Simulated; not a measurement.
# How long does HSE06 take for NiAl31As32?

The system is a supercell of composition NiAl31As32 with a charge of +1 per cell. A run at the HSE06 level (64 atoms, 1×1×1 shifted k mesh) needed 44 s, on one NVIDIA GB300 GPU and 8 threads of an Arm Neoverse V2.

Cell: 64 atoms, edges of 11.348 Å, angles of 90°, 22.83 Å³ per atom. Single point with forces, populations and analysis of states, run with an electronic-structure code. Settings: plane waves to 420 eV with PAW; a 1×1×1 shifted k mesh; no spin polarisation; symmetry off. HSE06 took 44 s on one NVIDIA GB300 GPU and 8 threads of an Arm Neoverse V2. Result: gap 0.98 eV, largest force 0.439 eV/Å.

Starting cell: 64 atoms, edges of 11.348 Å, angles of 90°, 22.83 Å³ per atom. Its atoms' positions may differ from those above. Relaxation of the atoms, computed with an electronic-structure code. Further output: populations. Settings: plane waves to 420 eV with PAW; a 1×1×1 shifted k mesh; no spin polarisation; symmetry off. PBEsol took 5.8 s on one NVIDIA GB300 GPU and 8 threads of an Arm Neoverse V2. Result: gap 0.30 eV.

The HSE06 run was launched with `dft run in.yaml --threads 8 --pin off --max-ram 118750MiB --runs-dir r --events-out ev --progress --plain --backend cuda --devices 0,`.

Times are wall-clock times, each measured once on a host shared with other jobs, which makes it rough. Other jobs may have used the GPU too. The program was a development build of December 2026, and later builds may differ in speed. Gaps lie between the cell's highest filled and lowest empty level on the k mesh. The results hold for the settings shown, and need not be converged.
